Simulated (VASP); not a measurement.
# The cost of calculations on Ca2Be4N4

The system is a disordered cell of composition Ca2Be4N4. A run at the r²SCAN level (10 atoms, 4×4×4 shifted k mesh) finished in 6.1 min in VASP, with 1 MPI rank on an Intel Xeon Platinum 8488C (Sapphire Rapids).

Cell: 10 atoms, edges of 5.366, 4.966 and 4.677 Å, angles of 82.7°, 99° and 83.3°, 12.09 Å³ per atom. Single point with forces and stress, run with VASP 6.6.1. Settings: plane waves to 580 eV with PAW (Be, Ca_sv, N); a 4×4×4 shifted k mesh; no spin polarisation. r²SCAN took 6.1 min with 1 MPI rank on an Intel Xeon Platinum 8488C (Sapphire Rapids). Result: no gap, pressure −9.5 GPa, largest force 5.424 eV/Å.

The forces show that the atoms are well away from equilibrium. The time of r²SCAN includes a first step with PBE, which took 2.1 min.

Another structure of this composition: 10 atoms, edges of 4.625, 4.733 and 5.150 Å, angles of 95.5°, 100.6° and 96.9°, 10.92 Å³ per atom. Single point with forces and stress, run with VASP 6.6.1. Settings: plane waves to 520 eV with PAW (Be, Ca_sv, N); a 3×3×3 k mesh; no spin polarisation. PBE took 52 s with 1 MPI rank on an AMD EPYC 7R13 (Zen 3). Result: gap 0.28 eV, pressure 12.6 GPa, largest force 4.274 eV/Å.

The forces show that the atoms are well away from equilibrium. A busy host probably lengthened the run of PBE.

Each step of the r²SCAN run was launched with `mpirun -np 1 vasp_std > vasp.out`.

Times are wall-clock times, each measured once on a host shared with other jobs, which makes it rough. Gaps lie between the cell's highest filled and lowest empty level on the k mesh. The results hold for the settings shown, and need not be converged.
